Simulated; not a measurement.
# What PBE and r²SCAN cost for PtIn4Se

The system is a crystal of composition PtIn4Se. A run at the r²SCAN level (6 atoms, 8×8×6 k mesh) needed 59 s, on 1 thread of an Intel Xeon Platinum 8259CL (Cascade Lake).

Cell: 6 atoms, space group P4/mmm, edges of 4.730, 4.730 and 7.136 Å, angles of 90°, 26.60 Å³ per atom. Single points with forces and stress, run with an electronic-structure code. Settings: an 8×8×6 k mesh; no spin polarisation. Hardware for each run: 1 thread of an Intel Xeon Platinum 8259CL (Cascade Lake).

| Method | Basis | Gap (eV) | Pressure (GPa) | Largest force (eV/Å) | Wall time | Notes |
| --- | --- | --- | --- | --- | --- | --- |
| PBE | PAW, 420 eV | none | 0.0 | 0.000 | 2.6 min | also bands on a path, DOS, Bader charges and populations |
| r²SCAN | PAW, 500 eV | none | −2.1 | 0.145 | 59 s |  |

No ratio is drawn from the two times, since the runs differ in settings.

The r²SCAN run was launched with `dft run input.yaml --threads 1 --pin off --max-ram 2560MiB --backend cpu --events-out ev --progress --plain --runs-dir out`.

Times are wall-clock times, each measured once on a host shared with other jobs, which makes it rough. The program was a development build of December 2026, and later builds may differ in speed. Results belong to these settings; their convergence is not shown here.
